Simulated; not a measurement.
# Timings for C4H8Si: PBE, CCSD(T) and more

C4H8Si (SMILES C=C=C[SiH2]C) has 13 atoms, and is taken here as neutral and with spin multiplicity 1. A run at the CCSD(T)/def2-TZVPP level (278 basis functions) finished in 2.1 min, on 4 threads of an AMD EPYC 7B13 (Zen 3).

Neighbour distances: Si–C 1.86 to 1.87 Å, C–C 1.30 Å, Si–H 1.49 Å, C–H 1.08 to 1.09 Å. Single points, run with an electronic-structure code. Hardware for each run: 4 threads of an AMD EPYC 7B13 (Zen 3).

| Method | Basis | Energy (hartree) | Correlation energy (hartree) | HOMO–LUMO gap (eV) | Dipole (D) | Wall time | Notes |
| --- | --- | --- | --- | --- | --- | --- | --- |
| PBE-D4 | def2-TZVPP (278 functions) | −446.38965 | – | 5.25 | 0.73 | 2.3 s | also forces |
| r²SCAN-D4 | def2-TZVPP (278 functions) | −446.62929 | – | 5.67 | 0.74 | 3.7 s | also forces |
| B3LYP-D4 | def2-TZVPP (278 functions) | −446.80111 | – | 6.93 | 0.69 | 4.4 s | also forces |
| PBE0-D4 | def2-TZVPP (278 functions) | −446.43856 | – | 7.37 | – | 2.7 s |  |
| ωB97X-V | def2-TZVPP (278 functions) | −446.65767 | – | 11.89 | – | 6.5 s |  |
| B2PLYP | def2-TZVPP (278 functions) | −446.48191 | – | – | – | 5.5 s | 9 frozen orbitals |
| MP2 | def2-QZVPP (538 functions) | −445.92745 | −0.82485 | – | – | 25 s | 9 frozen orbitals |
| CCSD(T) | def2-TZVPP (278 functions) | −445.95121 | −0.86452 | – | – | 2.1 min | 9 frozen orbitals |

At the same numerical settings on the same kind of machine, r²SCAN-D4/def2-TZVPP took about 1.6 times as long as PBE-D4/def2-TZVPP, and B3LYP-D4/def2-TZVPP about 1.9 times. No ratio to PBE-D4/def2-TZVPP is drawn for the other higher levels, since the runs differ in settings.

The CCSD(T)/def2-TZVPP run was launched with `dft run in.yaml --threads 4 --pin off --events-out ev --progress --plain --max-ram 10444MiB`.

Each time is the wall time of a single run on a host shared with other jobs, which makes it rough. The program was a development build of December 2026, and later builds may differ in speed. Unless noted, its times include a search for a lower state from other starts. Results belong to these settings; their convergence is not shown here.
